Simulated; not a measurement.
# Timings for Cs2LiInF6: PBE and r²SCAN

The system is a crystal of composition Cs2LiInF6. A run at the r²SCAN level (10 atoms, 6×6×6 k mesh) took 8.7 s, on 2 threads of an Arm Neoverse V2. Every run below took under ten seconds.

Cell: 10 atoms, space group Fm-3m, edges of 6.143 Å, angles of 60°, 16.39 Å³ per atom. Single points with forces, stress and bands on a path, run with an electronic-structure code. Settings: a 6×6×6 k mesh; no spin polarisation. Each run used 2 threads of an Arm Neoverse V2.

| Method | Basis | Gap (eV) | Pressure (GPa) | Largest force (eV/Å) | Wall time |
| --- | --- | --- | --- | --- | --- |
| PBE | PAW, 420 eV | 5.58 | 3.1 | 0.270 | 3.9 s |
| r²SCAN | PAW, 500 eV | 6.40 | 0.0 | 0.000 | 8.7 s |

No cost ratio is given, since the runs differ in settings.

The r²SCAN run was launched with `dft run input.yaml --threads 2 --pin off --max-ram 3686MiB --backend cpu --events-out ev --progress --plain --runs-dir out`.

Times are wall-clock times, each measured once on a shared host, where other jobs can slow it. The program was a development build of December 2026, and later builds may differ in speed. Gaps are read on the k mesh, which can miss the band edges. Results belong to these settings; their convergence is not shown here.
